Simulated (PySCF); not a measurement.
# The cost of calculations on C2H4O3S

C2H4O3S has 10 atoms, and is taken here with a charge of −1 and with spin multiplicity 2. A run at the B3LYP-D3(BJ)/ma-def2-TZVP level (240 basis functions) finished in 27 s in PySCF, on 1 thread of an AMD EPYC 7B13 (Zen 3).

Neighbour distances: S–O 1.46 to 1.67 Å, C–O 1.42 Å, C–C 1.52 Å, C–H 1.10 Å. Single points, run with PySCF 2.14.0 (with in-house routines). Settings: ma-def2-TZVP (240 functions); unrestricted; density fitting. Each one ran with 1 thread of an AMD EPYC 7B13 (Zen 3).

| Method | Energy (hartree) | Wall time |
| --- | --- | --- |
| BLYP-D3(BJ) | −702.53041 | 43 s |
| B3LYP-D3(BJ) | −702.60327 | 27 s |
| PBE0-D3(BJ) | −702.11182 | 28 s |

At the same numerical settings on the same kind of machine, PBE0-D3(BJ) took about 0.66 times as long as BLYP-D3(BJ). A ratio under one can come from fewer iterations or a quieter host. The highest filled level lies above zero in at least one run, where the extra charge is then held only by the finite basis.

Times are wall-clock times, each measured once on a host shared with other jobs, which makes it rough. The results hold for the settings shown, and need not be converged.
